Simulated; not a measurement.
# Timings for C5H8AlP: PBE, PBE0 and more

C5H8AlP has 15 atoms, and is taken here as neutral and with spin multiplicity 3, which need not be its ground state. A run at the PBE0-D4/def2-TZVP level (277 basis functions) finished in 61 s, on 4 threads of an Intel Xeon at 2.5 GHz. Every run below took under five minutes.

Neighbour distances include: Al–P 2.51 Å, C–P 1.74 Å, C–C 1.40 to 1.41 Å, Al–H 1.61 Å. Single points, run with an electronic-structure code. Settings: def2-TZVP (277 functions); unrestricted; no search from other starts. Each run used 4 threads of an Intel Xeon at 2.5 GHz.

| Method | Energy (hartree) | Wall time | Notes |
| --- | --- | --- | --- |
| PBE-D4 | −778.52693 | 13 s | started from an earlier run |
| r²SCAN-D4 | −778.90523 | 50 s | started from an earlier run |
| PBE0-D4 | −778.59596 | 61 s |  |

No ratio to PBE-D4 is drawn for r²SCAN-D4 or PBE0-D4, because of different settings or a start from an earlier run.

The PBE0-D4 run was launched with `dft run in.yaml --threads 4 --pin off --events-out ev --progress --plain --max-ram 4787MiB`.

Each time is the wall time of a single run on a host shared with other jobs, which makes it rough. The program was a development build of December 2026, and later builds may differ in speed. The results hold for the settings shown, and need not be converged.
